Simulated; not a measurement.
# How long does r²SCAN take for ZnSi2NH7?

ZnSi2NH7 (SMILES [SiH3]N[SiH+][ZnH2-]) has 11 atoms, and is taken here as neutral and with spin multiplicity 1. A run at the r²SCAN-D4/def2-SVP level (116 basis functions) needed 2.5 s, on 2 threads of an Arm Neoverse V2. Every run below took under ten seconds.

Neighbour distances include: Zn–Si 2.49 Å, Si–N 1.72 to 1.75 Å, Zn–H 1.53 Å, Si–H 1.46 to 1.49 Å. Single points, computed with an electronic-structure code. Each one ran with 2 threads of an Arm Neoverse V2.

| Method | Basis | Energy (hartree) | HOMO–LUMO gap (eV) | Wall time | Notes |
| --- | --- | --- | --- | --- | --- |
| r²SCAN-D4 | def2-SVP (116 functions) | −2416.71081 | 2.78 | 2.5 s | no search from other starts |
| HF | STO-3G (48 functions) | −2386.19309 | – | 1.8 s |  |

No cost ratio is given, since the runs differ in settings.

The r²SCAN-D4/def2-SVP run was launched with `dft run input.yaml --threads 2 --pin off --max-ram 4350MiB --events-out events.jsonl --progress --plain --runs-dir runs`.

Each time is the wall time of a single run on a shared host, where other jobs can slow it. The times of the program are those of a development build of December 2026. Unless noted, its times include a search for a lower state from other starts. Results belong to these settings; their convergence is not shown here.
